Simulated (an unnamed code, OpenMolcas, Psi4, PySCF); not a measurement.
The cost of calculations on CH6O3Sn

CH6O3Sn has 11 atoms, and is taken here with a charge of +1 and with spin multiplicity 2. A run at the CCSD(T)/def2-SVP level (112 basis functions) took 4.0 min in the unnamed code, on 1 thread of an AMD EPYC 9R45 (Zen 5).

Neighbour distances: Sn–O 1.96 Å, Sn–C 2.11 Å, O–H 0.96 Å, C–H 1.09 Å. Single points, computed with the unnamed code. Settings: def2-SVP (112 functions); unrestricted; core potential. Each one ran with 1 thread of an AMD EPYC 9R45 (Zen 5).

Method   Energy (hartree)  Correlation energy (hartree)  Wall time  Notes
PBE      −480.86702        –                             13 s
revPBE   −481.12628        –                             13 s
r²SCAN   −481.09932        –                             24 s
HF       −478.76275        –                             19 s
B3LYP    −481.21614        –                             16 s
PBE0     −480.85727        –                             20 s
ωB97M-V  −480.97820        –                             2.7 min
MP2      −479.54315        −0.78040                      18 s       8 frozen orbitals
CCSD(T)  −479.61495        −0.85220                      4.0 min    8 frozen orbitals

No ratio to PBE is drawn for the higher levels, because of different settings or searches for a lower state. MP2 gives 92 % of the correlation energy of CCSD(T). The T1 diagnostic reaches 0.056, so coupled cluster is less dependable here than usual.

The geometry is the same as above. Single points, run with Psi4 1.11. Settings: def2-SVP (112 functions); unrestricted; core potential.

Method  Energy (hartree)  Correlation energy (hartree)  Notes
PBE     −480.86702        –                             also forces
TPSS    −481.10891        –
HF      −478.73052        –
TPSSh   −481.08113        –
B2PLYP  −480.62341        –                             8 frozen orbitals; density fitting for correlation
MP2     −479.55018        −0.81966                      8 frozen orbitals
MP3     −479.56065        −0.83013                      8 frozen orbitals

The geometry is the same as above. Single points, computed with OpenMolcas 26.06. Settings: def2-SVP (112 functions); unrestricted; core potential. Each one ran with 1 thread of an Intel Xeon 6975P-C (Granite Rapids).

Method  Energy (hartree)
PBE     −480.86702
r²SCAN  −481.09925
HF      −478.73052
PBE0    −480.85727

Another geometry was used too. Neighbour distances: Sn–O 1.91 to 1.92 Å, Sn–C 2.42 Å, O–H 0.97 Å, C–H 1.09 Å. Single points, run with PySCF 2.14.0. Settings: def2-TZVPP (258 functions); unrestricted; density fitting; core potential. Each run used 2 threads of an Intel Xeon 6975P-C (Granite Rapids).

Method    Energy (hartree)  Correlation energy (hartree)  Notes
PBE-D4    −481.23380        –
ωB97M-V   −481.36973        –
PBE-QIDH  −480.99447        –                             8 frozen orbitals
MP2       −480.34796        −1.19490                      8 frozen orbitals

The CCSD(T)/def2-SVP run was launched with:
    dft run in.yaml --threads 1 --pin off --max-ram 3480MiB --events-out events.jsonl --progress --plain --runs-dir runs

Each time is the wall time of a single run on a host shared with other jobs, which makes it rough. The unnamed code was a development build of December 2026, and later builds may differ in speed. Unless noted, its times include a search for a lower state from other starts. The results hold for the settings shown, and need not be converged.
